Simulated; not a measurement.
# How long does r²SCAN take for AlSiPH5?

AlSiPH5 (SMILES [AlH2][SiH]=[PH2+]) has 8 atoms, and is taken here with a charge of +1 and with spin multiplicity 1. A run at the r²SCAN-D4/def2-SVP level (79 basis functions) took 3.6 s, on 1 thread of an Intel Xeon at 2.5 GHz (Skylake/Cascade Lake). Every run below took under ten seconds.

Neighbour distances include: Si–P 2.24 Å, Al–Si 2.50 Å, P–H 1.40 Å, Si–H 1.52 Å. Single points, computed with an electronic-structure code. Each one ran with 1 thread of an Intel Xeon at 2.5 GHz (Skylake/Cascade Lake).
- r²SCAN-D4 (def2-SVP, 79 functions; no search from other starts): 3.6 s; energy −875.57648 hartree, HOMO–LUMO gap 2.25 eV
- HF (STO-3G, 32 functions): 0.49 s; energy −864.23807 hartree

No ratio is drawn from the two times, since the runs differ in settings.

The r²SCAN-D4/def2-SVP run was launched with `dft run input.yaml --threads 1 --pin off --max-ram 2610MiB --events-out events.jsonl --progress --plain --runs-dir runs`.

Times are wall-clock times, each measured once on a host shared with other jobs, which makes it rough. The times of the program are those of a development build of December 2026. Unless noted, its times include a search for a lower state from other starts. The results hold for the settings shown, and need not be converged.
